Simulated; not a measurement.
C4H14Si2 at 2 levels of theory: results, times and hardware

C4H14Si2 (SMILES C[SiH2]CCC[SiH3]) has 20 atoms, and is taken here as neutral and with spin multiplicity 1. A run at the r²SCAN-D4/def2-SVP level (162 basis functions) took 2.6 s, on 4 threads of an Arm Neoverse V1.

Neighbour distances: Si–C 1.90 to 1.91 Å, C–C 1.52 to 1.53 Å, Si–H 1.46 to 1.47 Å, C–H 1.09 Å. Single points, computed with an electronic-structure code. Each run used 4 threads of an Arm Neoverse V1.

Method     Basis                     Energy (hartree)  Wall time  Notes
r²SCAN-D4  def2-SVP (162 functions)  −739.38333        2.6 s      no search from other starts
HF         STO-3G (52 functions)     −729.03620        0.22 s

No ratio is drawn from the two times, since the runs differ in settings.

The r²SCAN-D4/def2-SVP run was launched with:
    dft run input.yaml --threads 4 --pin off --max-ram 7830MiB --events-out events.jsonl --progress --plain --runs-dir runs

Each time is the wall time of a single run on a shared host, where other jobs can slow it. The times of the program are those of a development build of December 2026. Unless noted, its times include a search for a lower state from other starts. Results belong to these settings; their convergence is not shown here.
